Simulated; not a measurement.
# How long does full CI take for LiGe?

LiGe has 2 atoms, and is taken here with a charge of +1 and with spin multiplicity 1. A run at the full CI/aug-cc-pVDZ level (59 basis functions) finished in 3.5 s, on 1 thread of an Arm Neoverse V2.

Neighbour distances: Li–Ge 2.50 Å. Single points, run with an electronic-structure code. Settings: aug-cc-pVDZ (59 functions). Hardware for each run: 1 thread of an Arm Neoverse V2.

| Method | Energy (hartree) | Correlation energy (hartree) | Wall time | Notes |
| --- | --- | --- | --- | --- |
| LDA | −2080.87859 | – | 4.2 s | unrestricted |
| PBE | −2083.85186 | – | 13 s | unrestricted |
| r²SCAN | −2084.17295 | – | 32 s | unrestricted |
| HF | −2082.54263 | – | 2.5 s | unrestricted |
| B3LYP | −2084.24774 | – | 16 s | unrestricted |
| PBE0 | −2083.91114 | – | 8.0 s | unrestricted |
| ωB97M-V | −2084.07652 | – | 32 s | unrestricted |
| B2PLYP | −2083.76710 | – | 12 s | 15 frozen orbitals; unrestricted |
| RPA@PBE | −2082.63505 | −0.10890 | 19 s | 15 frozen orbitals; unrestricted |
| CCSD(T) | −2082.60145 | −0.05881 | 11 s | 15 frozen orbitals; unrestricted |
| CCSDT(Q) | −2082.59644 | −0.07663 | 3.9 s | 15 frozen orbitals |
| full CI | −2082.59657 | – | 3.5 s | 15 frozen orbitals |

On like hardware and at like settings, full CI took about 0.89 times as long as CCSDT(Q). A ratio under one can come from fewer iterations or a quieter host. ⟨S²⟩ of the unrestricted determinant reaches 0.93, against 0.00 for a pure spin state.

The full CI run was launched with `dft run in.yaml --threads 1 --pin off --events-out ev --progress --plain --max-ram 2393MiB`.

Each time is the wall time of a single run on a shared host, where other jobs can slow it. The times of the program are those of a development build of December 2026. Unless noted, its times include a search for a lower state from other starts. The results hold for the settings shown, and need not be converged.
